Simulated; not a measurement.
InH2O2Br at 11 levels of theory: results, times and hardware

InH2O2Br (SMILES [OH][In]([OH])[Br]) has 6 atoms, and is taken here as neutral and with spin multiplicity 1. A run at the CCSD(T)/def2-TZVPP level (188 basis functions) took 25 s, on 4 threads of an AMD EPYC 9R45 (Zen 5). Every run below took under a minute.

Neighbour distances: In–Br 2.43 Å, In–O 1.97 Å, O–H 0.96 Å. Single points, computed with an electronic-structure code. Settings: core potential. Each one ran with 4 threads of an AMD EPYC 9R45 (Zen 5).

Method     Basis                       Energy (hartree)  Correlation energy (hartree)  HOMO–LUMO gap (eV)  Dipole (D)  Wall time  Notes
LDA        def2-TZVPP (188 functions)  −2911.14768       –                             3.93                –           0.35 s
BLYP-D4    def2-TZVPP (188 functions)  −2916.07176       –                             3.92                –           0.60 s
B97M-V     def2-TZVPP (188 functions)  −2915.59208       –                             4.57                –           1.8 s
r²SCAN-D4  def2-TZVPP (188 functions)  −2916.08744       –                             4.60                2.75        1.1 s      also forces
HSE06-D4   def2-TZVPP (188 functions)  −2915.64245       –                             5.50                –           0.90 s
PBE0-D4    def2-TZVPP (188 functions)  −2915.64587       –                             6.27                –           0.80 s
ωB97X-V    def2-TZVPP (188 functions)  −2915.79202       –                             10.69               –           1.8 s
PBE-QIDH   def2-TZVPP (188 functions)  −2915.11173       –                             –                   –           1.4 s      15 frozen orbitals
MP2        def2-QZVPP (345 functions)  −2914.32650       −1.59021                      –                   –           3.9 s      15 frozen orbitals
RPA@PBE    def2-TZVPP (188 functions)  −2914.13416       −1.52579                      –                   –           1.6 s      15 frozen orbitals
CCSD(T)    def2-TZVPP (188 functions)  −2913.75282       −1.07529                      –                   –           25 s       15 frozen orbitals

At the same numerical settings on the same kind of machine, PBE-QIDH/def2-TZVPP took about 0.81 times as long as B97M-V/def2-TZVPP, RPA@PBE/def2-TZVPP about as long and CCSD(T)/def2-TZVPP about 14 times. A ratio under one can come from fewer iterations or a quieter host. No ratio to B97M-V/def2-TZVPP is drawn for HSE06-D4/def2-TZVPP, PBE0-D4/def2-TZVPP or MP2/def2-QZVPP, because of different settings or a very short run.

Neighbour distances at the start: In–Br 2.46 Å, In–O 1.93 to 1.94 Å, O–H 0.96 Å. Geometry optimisation, computed with an electronic-structure code. Settings: def2-TZVP (172 functions); core potential. PBE0-D4 took 12 s on one NVIDIA H100 GPU and 2 threads of an AMD EPYC 7R13 (Zen 3). Result: energy −2915.64491 hartree, dipole 1.41 D.

The CCSD(T)/def2-TZVPP run was launched with:
    dft run in.yaml --threads 4 --pin off --events-out ev --progress --plain --max-ram 10444MiB

Each time is the wall time of a single run on a host shared with other jobs, which makes it rough. Other jobs may have used the GPU too. The program was a development build of December 2026, and later builds may differ in speed. Unless noted, its times include a search for a lower state from other starts. The results hold for the settings shown, and need not be converged.
